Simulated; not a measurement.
# C3H9BO3 at 11 levels of theory: results, times and hardware

C3H9BO3 has 16 atoms, and is taken here with a charge of −1 and with spin multiplicity 2. A run at the CCSD(T)/def2-SVP level (143 basis functions) finished in 81 s, on 8 threads of an Arm Neoverse V2. Every run below took under five minutes.

Neighbour distances: C–O 1.37 Å, B–O 1.44 Å, C–H 1.11 to 1.12 Å. Single points, run with an electronic-structure code. Settings: def2-SVP (143 functions); unrestricted. Each run used 8 threads of an Arm Neoverse V2.

| Method | Energy (hartree) | Correlation energy (hartree) | Wall time | Notes |
| --- | --- | --- | --- | --- |
| PBE | −369.57843 | – | 1.4 s |  |
| SVWN5 | −367.02795 | – | 0.74 s |  |
| r²SCAN | −369.81993 | – | 3.3 s |  |
| HF | −367.86485 | – | 0.76 s |  |
| B3LYP | −370.03310 | – | 1.9 s |  |
| PBE0-D4 | −369.61690 | – | 1.9 s |  |
| ωB97M-V | −369.86314 | – | 6.9 s |  |
| B2PLYP | −369.64867 | – | 2.4 s | 7 frozen orbitals |
| MP2 | −368.93025 | −1.06540 | 1.1 s | 7 frozen orbitals |
| RPA@PBE | −369.49994 | −1.70427 | 2.5 s | 7 frozen orbitals |
| CCSD(T) | −369.02450 | −1.15966 | 81 s | 7 frozen orbitals |

No ratio to PBE is drawn for the higher levels, because of different settings or searches for a lower state. MP2 gives 92 % of the correlation energy of CCSD(T).

The CCSD(T) run was launched with `dft run input.yaml --threads 8 --pin off --max-ram 17400MiB --events-out events.jsonl --progress --plain --runs-dir runs`.

Each time is the wall time of a single run on a shared host, where other jobs can slow it. The times of the program are those of a development build of December 2026. Unless noted, its times include a search for a lower state from other starts. The results hold for the settings shown, and need not be converged.
